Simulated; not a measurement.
# C5H4CuF6O2P: results and run times by method

C5H4CuF6O2P has 19 atoms, and is taken here as neutral and with spin multiplicity 3, which need not be its ground state. A run at the RPA@HF/def2-TZVPP level (565 basis functions) finished in 58 s, on one NVIDIA H100 GPU and 2 threads of an AMD EPYC 7R13 (Zen 3). Every run below took under a minute.

Neighbour distances include: Cu–P 2.15 Å, Cu–O 1.97 Å, C–F 1.35 Å, C–O 1.27 Å. Single points, computed with an electronic-structure code. Settings: density fitting. Each run used one NVIDIA H100 GPU and 2 threads of an AMD EPYC 7R13 (Zen 3).

| Method | Basis | Energy (hartree) | Correlation energy (hartree) | Wall time | Notes |
| --- | --- | --- | --- | --- | --- |
| PBE-D4 | def2-TZVP (509 functions) | −2923.40040 | – | 9.5 s | unrestricted; no search from other starts; started from an earlier run |
| r²SCAN-D4 | def2-TZVP (509 functions) | −2924.28002 | – | 15 s | unrestricted; no search from other starts; started from an earlier run |
| PBE0-D4 | def2-TZVP (509 functions) | −2923.40439 | – | 13 s | unrestricted; no search from other starts |
| RPA@HF | def2-TZVPP (565 functions) | −2922.72441 | −4.66466 | 58 s | no frozen orbitals; restricted open-shell |

No ratio to PBE-D4/def2-TZVP is drawn for r²SCAN-D4/def2-TZVP, PBE0-D4/def2-TZVP or RPA@HF/def2-TZVPP, because of different settings or a start from an earlier run. A busy host probably lengthened the run of PBE0-D4/def2-TZVP.

The RPA@HF/def2-TZVPP run was launched with `dft run in.yaml --threads 2 --pin off --events-out ev --progress --plain --max-ram 32768MiB --backend cuda --devices 0, --max-vram 18GiB`.

Each time is the wall time of a single run on a shared host, where other jobs can slow it. Other jobs may have used the GPU too. The program was a development build of December 2026, and later builds may differ in speed. Unless noted, its times include a search for a lower state from other starts. Results belong to these settings; their convergence is not shown here.
